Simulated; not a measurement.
# Ga6Sb6 at 7 levels of theory: results, times and hardware

Ga6Sb6 has 12 atoms, and is taken here as neutral and with spin multiplicity 1. A run at the RPA@PBE/def2-SVP level (348 basis functions) finished in 9.0 s, on one NVIDIA H100 GPU and 2 threads of an AMD EPYC 7R13 (Zen 3), building on an earlier run.

Neighbour distances: Sb–Sb 3.07 Å, Ga–Sb 2.51 to 3.25 Å, Ga–Ga 2.55 to 3.05 Å. Single points, run with an electronic-structure code. Settings: no search from other starts; core potential; started from an earlier run. Each one ran with one NVIDIA H100 GPU and 2 threads of an AMD EPYC 7R13 (Zen 3).

| Method | Basis | Energy (hartree) | Correlation energy (hartree) | HOMO–LUMO gap (eV) | Wall time | Notes |
| --- | --- | --- | --- | --- | --- | --- |
| PBE-D4 | def2-SVP (348 functions) | −12987.91085 | – | 0.97 | 3.4 s |  |
| r²SCAN-D4 | def2-TZVP (588 functions) | −12991.63702 | – | 1.11 | 6.0 s | density fitting |
| PBE0-D4 | def2-SVP (348 functions) | −12988.18050 | – | 2.12 | 7.0 s |  |
| ωB97M-V | def2-TZVP (588 functions) | −12990.24660 | – | 5.16 | 12 s | density fitting |
| PBE-QIDH | def2-TZVP (588 functions) | −12986.44023 | – | – | 22 s | 78 frozen orbitals; density fitting; also forces |
| MP2 | def2-SVP (348 functions) | −12975.86515 | −2.02342 | – | 8.0 s | 78 frozen orbitals |
| RPA@PBE | def2-SVP (348 functions) | −12976.46373 | −2.84049 | – | 9.0 s | 78 frozen orbitals |

No ratio to PBE-D4/def2-SVP is drawn for the higher levels, because of different settings or a start from an earlier run.

The RPA@PBE/def2-SVP run was launched with `dft run in.yaml --threads 2 --pin off --events-out ev --progress --plain --max-ram 32768MiB --backend cuda --devices 0, --max-vram 18GiB`.

Times are wall-clock times, each measured once on a host shared with other jobs, which makes it rough. Other jobs may have used the GPU too. The times of the program are those of a development build of December 2026. Results belong to these settings; their convergence is not shown here.
